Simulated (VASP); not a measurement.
# Timings for Cr: PBEsol and r²SCAN

The system is a crystal of composition Cr. A relaxation of cell and atoms at the r²SCAN level (1 atom, 8×8×8 k mesh) took 3.9 min in VASP, with 1 MPI rank on an Intel Xeon Platinum 8259CL (Cascade Lake).

Starting cell: 1 atom, space group Pm-3m, edges of 2.393 Å, angles of 90°, 13.70 Å³ per atom. Relaxations of cell and atoms, run with VASP 6.6.1. Settings: plane waves to 600 eV with PAW (Cr_pv); an 8×8×8 k mesh.

| Method | Relaxed volume (Å³/atom) | Gap (eV) | Wall time | Hardware | Notes |
| --- | --- | --- | --- | --- | --- |
| PBEsol | 12.39 | none | 9.3 s | 1 MPI rank, Intel Xeon Platinum 8559C (Emerald Rapids) | no spin polarisation |
| r²SCAN | 12.67 | none | 3.9 min | 1 MPI rank, Intel Xeon Platinum 8259CL (Cascade Lake) | spin-polarised; also populations |

No cost ratio is given, since the runs differ in hardware and settings. The time of r²SCAN includes a first step with PBE, which took 16 s.

Each step of the r²SCAN run was launched with `mpirun -np 1 vasp_std > vasp.out`.

Times are wall-clock times, each measured once on a host shared with other jobs, which makes it rough. The results hold for the settings shown, and need not be converged.
